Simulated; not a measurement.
# How long does CCSD(T) take for CH6BF2O?

CH6BF2O (SMILES C[OH2+].FBF) has 11 atoms, and is taken here with a charge of +1 and with spin multiplicity 1. A run at the CCSD(T)/pcseg-1 level (100 basis functions) needed 21 s, on 1 thread of an Intel Xeon at 2.7 GHz.

Neighbour distances include: C–O 1.46 Å, B–F 1.29 to 1.35 Å, O–H 0.98 to 1.00 Å, C–H 1.09 Å. No bond of normal length joins CH5O and BHF2, which come within 1.67 Å. Single points, computed with an electronic-structure code. Settings: pcseg-1 (100 functions). Hardware for each run: 1 thread of an Intel Xeon at 2.7 GHz.

| Method | Energy (hartree) | Correlation energy (hartree) | Wall time | Notes |
| --- | --- | --- | --- | --- |
| PBE-D3(BJ)-ATM | −340.84205 | – | 2.5 s |  |
| B97M-V | −341.09531 | – | 13 s |  |
| r²SCAN | −341.03569 | – | 3.6 s |  |
| HF | −339.52501 | – | 1.1 s |  |
| B3LYP | −341.22341 | – | 2.4 s |  |
| HSE06-D3(BJ) | −340.83572 | – | 3.6 s |  |
| ωB97M-V | −341.08497 | – | 9.6 s |  |
| B2PLYP | −340.91435 | – | 3.9 s | 5 frozen orbitals |
| MP2 | −340.31203 | −0.78701 | 1.7 s | 5 frozen orbitals |
| RPA@PBE | −340.69179 | −1.20739 | 4.8 s | 5 frozen orbitals |
| CCSD(T) | −340.35967 | −0.83465 | 21 s | 5 frozen orbitals |

At the same numerical settings on the same kind of machine, ωB97M-V took about 3.9 times as long as PBE-D3(BJ)-ATM, B2PLYP about 1.6 times and RPA@PBE about 2.0 times. No ratio to PBE-D3(BJ)-ATM is drawn for MP2 or CCSD(T), since the runs differ in settings. MP2 gives 94 % of the correlation energy of CCSD(T).

The CCSD(T) run was launched with `dft run in.yaml --threads 1 --pin off --max-ram 2610MiB --events-out events.jsonl --progress --plain --runs-dir runs`.

Each time is the wall time of a single run on a shared host, where other jobs can slow it. The program was a development build of December 2026, and later builds may differ in speed. Unless noted, its times include a search for a lower state from other starts. The results hold for the settings shown, and need not be converged.
